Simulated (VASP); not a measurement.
# What PBEsol and r²SCAN cost for TiRe

The system is a crystal of composition TiRe. A relaxation of cell and atoms at the r²SCAN level (2 atoms, 8×8×8 k mesh) took 6.3 min in VASP, with 1 MPI rank on an Intel Xeon. Every run below took under ten minutes.

Starting cell: 2 atoms, space group Fm-3m, edges of 3.585 Å, angles of 60°, 16.29 Å³ per atom. Relaxations of cell and atoms, run with VASP 6.6.1. Settings: no spin polarisation.
- PBEsol (plane waves to 600 eV with PAW (Re, Ti_sv); 6×6×6 mesh): 26 s with 1 MPI rank on an Intel Xeon 6975P-C (Granite Rapids); relaxed volume 16.56 Å³/atom, no gap
- r²SCAN (plane waves to 660 eV with PAW (Re, Ti_sv); 8×8×8 mesh): 6.3 min with 1 MPI rank on an Intel Xeon; relaxed volume 16.94 Å³/atom, no gap

No cost ratio is given, since the runs differ in hardware and settings. The time of r²SCAN includes a first relaxation with PBE, which took 2.2 min.

Each step of the r²SCAN run was launched with `mpirun -np 1 vasp_std > vasp.out`.

Times are wall-clock times, each measured once on a host shared with other jobs, which makes it rough. The results hold for the settings shown, and need not be converged.
